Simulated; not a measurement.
# How long does r²SCAN take for CHFSi2?

CHFSi2 (SMILES [C]#[Si][SiH-]F) has 5 atoms, and is taken here with a charge of −1 and with spin multiplicity 2. A run at the r²SCAN-D4/def2-SVPD level (99 basis functions) took 1.8 s, on 2 threads of an Intel Xeon 6975P-C (Granite Rapids). Every run below took under ten seconds.

Neighbour distances: Si–Si 2.22 Å, Si–F 1.73 Å, Si–C 1.70 Å, Si–H 1.54 Å. Single points, computed with an electronic-structure code. Settings: unrestricted. Hardware for each run: 2 threads of an Intel Xeon 6975P-C (Granite Rapids).
- r²SCAN-D4 (def2-SVPD, 99 functions; no search from other starts): 1.8 s; energy −717.03459 hartree
- HF (STO-3G, 29 functions): 0.56 s; energy −706.84405 hartree

No ratio is drawn from the two times, since the runs differ in settings. ⟨S²⟩ of the unrestricted determinant reaches 2.20, against 0.75 for a pure spin state.

The r²SCAN-D4/def2-SVPD run was launched with `dft run input.yaml --threads 2 --pin off --max-ram 4350MiB --events-out events.jsonl --progress --plain --runs-dir runs`.

Times are wall-clock times, each measured once on a shared host, where other jobs can slow it. The times of the program are those of a development build of December 2026. Unless noted, its times include a search for a lower state from other starts. Results belong to these settings; their convergence is not shown here.
